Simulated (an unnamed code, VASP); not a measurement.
# Pb2AsO3Br2 at 2 levels of theory: results, times and hardware

The system is a crystal of composition Pb2AsO3Br2. A run at the r²SCAN level (16 atoms, 5×5×3 k mesh) finished in 4.9 min in the unnamed code, on 1 thread of an Arm Neoverse V1, building on an earlier run.

Cell: 16 atoms, space group P2_1/m, edges of 6.539, 5.636 and 9.479 Å, angles of 90°, 90.7° and 90°, 21.83 Å³ per atom. Single point with forces and stress, run with VASP 6.6.1. Settings: plane waves to 600 eV with PAW (As, Br, O, Pb_d); a 5×5×3 k mesh; no spin polarisation; PBE with 1 MPI rank on an AMD EPYC (Zen 5). Result: no gap, pressure 0.5 GPa, largest force 2.674 eV/Å.

The forces show that the atoms are well away from equilibrium.

Another cell: 16 atoms, space group P2_1/m, edges of 6.557, 5.652 and 9.506 Å, angles of 90°, 90.7° and 90°, 22.02 Å³ per atom. Single point with forces, stress, DOS, Bader charges, populations and fields on a grid, computed with the unnamed code. Settings: plane waves to 500 eV with PAW; a 5×5×3 k mesh; no spin polarisation; started from an earlier run. r²SCAN took 4.9 min on 1 thread of an Arm Neoverse V1. Result: no gap, pressure −2.6 GPa, largest force 3.640 eV/Å.

The forces show that the atoms are well away from equilibrium.

The r²SCAN run was launched with `dft run input.yaml --threads 1 --pin off --max-ram 2560MiB --backend cpu --events-out ev --progress --plain --runs-dir out`.

Times are wall-clock times, each measured once on a shared host, where other jobs can slow it. The times of the unnamed code are those of a development build of December 2026. Results belong to these settings; their convergence is not shown here.
